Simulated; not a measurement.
# GaSiSO at 4 levels of theory: results, times and hardware

GaSiSO (SMILES S=[Si][O][Ga]) has 4 atoms, and is taken here as neutral and with spin multiplicity 2. A run at the CCSD(T)/def2-SVP level (82 basis functions) needed 15 s, on 1 thread of an Intel Xeon 6975P-C (Granite Rapids).

Neighbour distances: Ga–O 1.86 Å, Si–S 1.99 Å, Si–O 1.64 Å. Single points, computed with an electronic-structure code. Settings: unrestricted. Hardware for each run: 1 thread of an Intel Xeon 6975P-C (Granite Rapids).
- PBE0 (def2-TZVPD, 183 functions; also forces): 13 s; energy −2687.30080 hartree, dipole 4.46 D
- MP2 (def2-TZVPP, 163 functions; 20 frozen orbitals): 12 s; energy −2685.40344 hartree, correlation energy −0.68468 hartree
- CCSD(T) (def2-SVP, 82 functions; 20 frozen orbitals): 15 s; energy −2684.72724 hartree, correlation energy −0.60037 hartree

No ratio to PBE0/def2-TZVPD is drawn for MP2/def2-TZVPP or CCSD(T)/def2-SVP, since the runs differ in settings.

Another geometry was used too. Neighbour distances: Ga–O 1.83 Å, Si–S 2.02 Å, Si–O 1.60 Å. Single point, computed with an electronic-structure code. Settings: def2-SVP (82 functions); unrestricted; no search from other starts. r²SCAN-D4 took 2.6 s on 1 thread of an Intel Xeon 6975P-C (Granite Rapids). Result: energy −2687.21592 hartree.

The CCSD(T)/def2-SVP run was launched with `dft run input.yaml --threads 1 --pin off --max-ram 2610MiB --events-out events.jsonl --progress --plain --runs-dir runs`.

Each time is the wall time of a single run on a host shared with other jobs, which makes it rough. The program was a development build of December 2026, and later builds may differ in speed. Unless noted, its times include a search for a lower state from other starts. Results belong to these settings; their convergence is not shown here.
